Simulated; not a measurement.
# Timings for RbTe2O6: PBE and r²SCAN

The system is a crystal of composition RbTe2O6. A relaxation of cell and atoms at the r²SCAN level (18 atoms, 6×6×6 k mesh) took 5.7 min, on 1 thread of an Arm Neoverse V1.

Starting cell: 18 atoms, space group Fd-3m, edges of 7.439 Å, angles of 60°, 16.17 Å³ per atom. Relaxations of cell and atoms, computed with an electronic-structure code. Settings: a 6×6×6 k mesh; no spin polarisation. Each one ran with 1 thread of an Arm Neoverse V1.

| Method | Basis | Relaxed volume (Å³/atom) | Gap (eV) | Wall time |
| --- | --- | --- | --- | --- |
| PBE | PAW, 420 eV | 16.23 | none | 2.1 min |
| r²SCAN | PAW, 500 eV | 15.64 | none | 5.7 min |

No ratio is drawn from the two times, since the runs differ in settings.

The r²SCAN run was launched with `dft run input.yaml --threads 1 --pin off --max-ram 2560MiB --backend cpu --events-out ev --progress --plain --runs-dir out`.

Times are wall-clock times, each measured once on a host shared with other jobs, which makes it rough. The times of the program are those of a development build of December 2026. The results hold for the settings shown, and need not be converged.
